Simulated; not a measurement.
# What PBEsol and HSE06 cost for MnSi32C31

The system is a supercell of composition MnSi32C31 with a charge of +1 per cell. A run at the HSE06 level (64 atoms, 1×1×1 shifted k mesh) took 4.5 min, on 7 threads of an Arm Neoverse V2.

Starting cell: 64 atoms, edges of 8.714 Å, angles of 90°, 10.34 Å³ per atom. Relaxation of the atoms, computed with an electronic-structure code. Further output: populations. Settings: plane waves to 420 eV with PAW; a 1×1×1 shifted k mesh; spin-polarised; symmetry off. PBEsol took 1.8 min on 7 threads of an Arm Neoverse V2. Result: gap 0.93 eV, net moment 2.00 μB.

Cell: 64 atoms, edges of 8.714 Å, angles of 90°, 10.34 Å³ per atom. Its atoms' positions may differ from those above. Single point with forces, populations and analysis of states, computed with an electronic-structure code. Settings: plane waves to 420 eV with PAW; a 1×1×1 shifted k mesh; no spin polarisation; symmetry off. HSE06 took 4.5 min on 7 threads of an Arm Neoverse V2. Result: largest force 0.945 eV/Å.

At one k point in this cell, the results of HSE06 may be off. The forces show that the atoms are well away from equilibrium.

The HSE06 run was launched with `dft run in.yaml --threads 7 --pin off --max-ram 13300MiB --runs-dir r --events-out ev --progress --plain`.

Each time is the wall time of a single run on a host shared with other jobs, which makes it rough. The program was a development build of December 2026, and later builds may differ in speed. With spin, its times can include a search for a lower state. Gaps lie between the cell's highest filled and lowest empty level on the k mesh. The 1×1×1 mesh is coarse, and a denser one would cost more. Results belong to these settings; their convergence is not shown here.
